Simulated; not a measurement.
# Timings for LiSbH2: PBE0 and CCSD(T)

LiSbH2 (SMILES [Li][SbH2]) has 4 atoms, and is taken here as neutral and with spin multiplicity 1. A run at the CCSD(T)/def2-TZVPP level (97 basis functions) needed 6.0 s, on 1 thread of an Intel Xeon 6975P-C (Granite Rapids). Every run below took under ten seconds.

Neighbour distances: Li–Sb 2.63 Å, Sb–H 1.73 Å. Single points, run with an electronic-structure code. Settings: core potential. Each run used 1 thread of an Intel Xeon 6975P-C (Granite Rapids).
- PBE0 (def2-TZVPD, 91 functions; also forces): 1.5 s; energy −248.95515 hartree, HOMO–LUMO gap 3.50 eV, dipole 6.74 D
- CCSD(T) (def2-TZVPP, 97 functions; 4 frozen orbitals): 6.0 s; energy −248.29374 hartree, correlation energy −0.42260 hartree

No cost ratio is given, since the runs differ in settings.

The CCSD(T)/def2-TZVPP run was launched with `dft run input.yaml --threads 1 --pin off --max-ram 2610MiB --events-out events.jsonl --progress --plain --runs-dir runs`.

Times are wall-clock times, each measured once on a shared host, where other jobs can slow it. The program was a development build of December 2026, and later builds may differ in speed. Unless noted, its times include a search for a lower state from other starts. Results belong to these settings; their convergence is not shown here.
